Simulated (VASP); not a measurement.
# What PBE and r²SCAN cost for Cu

The system is a crystal of composition Cu. A relaxation of cell and atoms at the r²SCAN level (1 atom, 18×18×18 k mesh) took 4.1 min in VASP, with 1 MPI rank on an Intel Xeon. Every run below took under five minutes.

Starting cell: 1 atom, space group Pm-3m, edges of 2.350 Å, angles of 90°, 12.98 Å³ per atom. Relaxations of cell and atoms, run with VASP 6.6.1. Settings: no spin polarisation.
- PBE (plane waves to 600 eV with PAW (Cu); 17×17×17 mesh): 54 s with 1 MPI rank on an AMD EPYC 7R43 (Zen 3); relaxed volume 14.00 Å³/atom, no gap
- r²SCAN (plane waves to 660 eV with PAW (Cu); 18×18×18 mesh): 4.1 min with 1 MPI rank on an Intel Xeon; relaxed volume 13.34 Å³/atom, no gap

No ratio is drawn from the two times, since the runs differ in hardware and settings. The time of r²SCAN includes a first relaxation with PBE, which took 46 s. A busy host probably lengthened the run of PBE.

Each step of the r²SCAN run was launched with `mpirun -np 1 vasp_std > vasp.out`.

Times are wall-clock times, each measured once on a host shared with other jobs, which makes it rough. The results hold for the settings shown, and need not be converged.
